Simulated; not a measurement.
# What PBEsol and HSE06 cost for Ag15Ga16S32

The system is a supercell of composition Ag15Ga16S32 with a charge of −1 per cell. A run at the HSE06 level (63 atoms, 1×1×1 shifted k mesh) took 26 s, on one NVIDIA GB200 GPU and 8 threads of an Arm Neoverse V2. Every run below took under a minute.

Cell: 63 atoms, edges of 11.304, 11.304 and 10.496 Å, angles of 90°, 21.29 Å³ per atom. Single point with forces, populations and analysis of states, computed with an electronic-structure code. Settings: plane waves to 420 eV with PAW; a 1×1×1 shifted k mesh; no spin polarisation; symmetry off. HSE06 took 26 s on one NVIDIA GB200 GPU and 8 threads of an Arm Neoverse V2. Result: gap 3.18 eV, largest force 0.397 eV/Å.

Starting cell: 63 atoms, edges of 11.304, 11.304 and 10.496 Å, angles of 90°, 21.29 Å³ per atom. Its atoms' positions may differ from those above. Relaxation of the atoms, run with an electronic-structure code. Further output: populations. Settings: plane waves to 420 eV with PAW; a 1×1×1 shifted k mesh; no spin polarisation; symmetry off. PBEsol took 4.8 s on one NVIDIA GB200 GPU and 8 threads of an Arm Neoverse V2. Result: gap 1.96 eV.

The HSE06 run was launched with `dft run in.yaml --threads 8 --pin off --max-ram 118750MiB --runs-dir r --events-out ev --progress --plain --backend cuda --devices 0, --max-vram 170GiB`.

Times are wall-clock times, each measured once on a host shared with other jobs, which makes it rough. Other jobs may have used the GPU too. The program was a development build of December 2026, and later builds may differ in speed. Gaps lie between the cell's highest filled and lowest empty level on the k mesh. The results hold for the settings shown, and need not be converged.
